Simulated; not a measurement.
# How long does PBE0 take for Rb3H4?

Rb3H4 has 7 atoms, and is taken here as neutral and with spin multiplicity 2. A run at the PBE0-D4/def2-TZVPD level (135 basis functions) needed 1.3 s, on 4 threads of an AMD EPYC 9R45 (Zen 5), building on an earlier run.

Neighbour distances: Rb–Rb 3.95 to 3.96 Å, Rb–H 2.77 to 2.81 Å. Single points, computed with an electronic-structure code. Settings: def2-TZVPD (135 functions); unrestricted; no search from other starts; core potential; started from an earlier run. Each one ran with 4 threads of an AMD EPYC 9R45 (Zen 5).
- PBE-D4: 1.2 s; energy −74.53846 hartree
- r²SCAN-D4: 2.0 s; energy −74.58654 hartree
- PBE0-D4: 1.3 s; energy −74.52596 hartree

No ratio to PBE-D4 is drawn for r²SCAN-D4 or PBE0-D4, because of a start from an earlier run.

The PBE0-D4 run was launched with `dft run in.yaml --threads 4 --pin off --events-out ev --progress --plain --max-ram 3916MiB`.

Times are wall-clock times, each measured once on a host shared with other jobs, which makes it rough. The program was a development build of December 2026, and later builds may differ in speed. Results belong to these settings; their convergence is not shown here.
